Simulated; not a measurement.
# The cost of calculations on CHAlBF

CHAlBF has 5 atoms, and is taken here as neutral and with spin multiplicity 1. A run at the r²SCAN-D4/def2-SVP level (65 basis functions) finished in 4.2 s, on 1 thread of an AMD EPYC (Zen 3). Every run below took under ten seconds.

Neighbour distances include: Al–C 1.85 Å, Al–B 2.54 Å, B–F 1.30 Å, B–C 1.40 Å. Single points, run with an electronic-structure code. Hardware for each run: 1 thread of an AMD EPYC (Zen 3).
- r²SCAN-D4 (def2-SVP, 65 functions; no search from other starts): 4.2 s; energy −405.46384 hartree
- HF (STO-3G, 25 functions): 0.73 s; energy −399.27555 hartree

No cost ratio is given, since the runs differ in settings. A busy host probably lengthened the run of r²SCAN-D4/def2-SVP.

The r²SCAN-D4/def2-SVP run was launched with `dft run input.yaml --threads 1 --pin off --max-ram 2610MiB --events-out events.jsonl --progress --plain --runs-dir runs`.

Each time is the wall time of a single run on a host shared with other jobs, which makes it rough. The program was a development build of December 2026, and later builds may differ in speed. Unless noted, its times include a search for a lower state from other starts. The results hold for the settings shown, and need not be converged.
